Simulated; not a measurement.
# What HF and r²SCAN cost for AlSi2H5O

AlSi2H5O has 9 atoms, and is taken here with a charge of +1 and with spin multiplicity 2. A run at the r²SCAN-D4/def2-SVP level (93 basis functions) took 2.4 s, on 2 threads of an Intel Xeon at 2.7 GHz.

Neighbour distances include: Al–Si 2.57 Å, Si–O 1.54 Å, Al–O 1.78 Å, Si–H 1.47 Å. Single points, run with an electronic-structure code. Settings: unrestricted. Hardware for each run: 2 threads of an Intel Xeon at 2.7 GHz.

| Method | Basis | Energy (hartree) | Wall time | Notes |
| --- | --- | --- | --- | --- |
| r²SCAN-D4 | def2-SVP (93 functions) | −898.92238 | 2.4 s | no search from other starts |
| HF | STO-3G (37 functions) | −886.83213 | 0.55 s |  |

No cost ratio is given, since the runs differ in settings.

The r²SCAN-D4/def2-SVP run was launched with `dft run input.yaml --threads 2 --pin off --max-ram 4350MiB --events-out events.jsonl --progress --plain --runs-dir runs`.

Each time is the wall time of a single run on a shared host, where other jobs can slow it. The times of the program are those of a development build of December 2026. Unless noted, its times include a search for a lower state from other starts. The results hold for the settings shown, and need not be converged.
